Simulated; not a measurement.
# Ga16AlN14 at 3 levels of theory: results, times and hardware

The system is a supercell of composition Ga16AlN14. A run at the HSE06 level (31 atoms, 1×1×1 shifted k mesh) needed 1.9 min, on 8 threads of an Arm Neoverse V2, building on an earlier run.

Cell: 31 atoms, edges of 6.437, 6.437 and 10.487 Å, angles of 90°, 90° and 120°, 12.14 Å³ per atom. Single points with forces, computed with an electronic-structure code. Settings: a 1×1×1 shifted k mesh; spin-polarised; total moment held. Hardware for each run: 8 threads of an Arm Neoverse V2.

| Method | Basis | Gap (eV) | Largest force (eV/Å) | Net moment (μB) | Wall time | Notes |
| --- | --- | --- | --- | --- | --- | --- |
| PBE | PAW (an earlier set), 550 eV | 0.44 | 0.018 | 1.00 | 8.1 s |  |
| r²SCAN | PAW (an earlier set), 500 eV | 0.73 | 0.317 | 1.00 | 11 s |  |
| HSE06 | PAW (an earlier set), 420 eV | 1.31 | 0.456 | 1.00 | 1.9 min | started from an earlier run; also populations, field gradients and analysis of states |

No ratio to PBE is drawn for r²SCAN or HSE06, since the runs differ in settings. At one k point in this cell, the results of HSE06 may be off.

The HSE06 run was launched with `dft run input.yaml --threads 8 --pin off --max-ram 18841MiB --backend cpu --events-out ev --progress --plain --runs-dir out`.

Times are wall-clock times, each measured once on a shared host, where other jobs can slow it. The program was a development build of December 2026, and later builds may differ in speed. With spin, its times can include a search for a lower state. Gaps lie between the cell's highest filled and lowest empty level on the k mesh. The 1×1×1 mesh is coarse, and a denser one would cost more. Results belong to these settings; their convergence is not shown here.
